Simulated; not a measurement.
# C5H10Si2 at 2 levels of theory: results, times and hardware

C5H10Si2 has 17 atoms, and is taken here as neutral and with spin multiplicity 1. A run at the r²SCAN-D4/def2-SVP level (156 basis functions) took 2.4 s, on 4 threads of an Arm Neoverse V2.

Neighbour distances include: Si–Si 2.77 Å, Si–C 1.85 to 1.93 Å, C–C 1.20 to 1.52 Å, Si–H 1.46 to 1.47 Å. Single points, run with an electronic-structure code. Each one ran with 4 threads of an Arm Neoverse V2.

| Method | Basis | Energy (hartree) | Wall time | Notes |
| --- | --- | --- | --- | --- |
| r²SCAN-D4 | def2-SVP (156 functions) | −774.97070 | 2.4 s | no search from other starts |
| HF | STO-3G (53 functions) | −764.02295 | 0.22 s |  |

No cost ratio is given, since the runs differ in settings.

The r²SCAN-D4/def2-SVP run was launched with `dft run input.yaml --threads 4 --pin off --max-ram 7830MiB --events-out events.jsonl --progress --plain --runs-dir runs`.

Each time is the wall time of a single run on a host shared with other jobs, which makes it rough. The times of the program are those of a development build of December 2026. Unless noted, its times include a search for a lower state from other starts. Results belong to these settings; their convergence is not shown here.
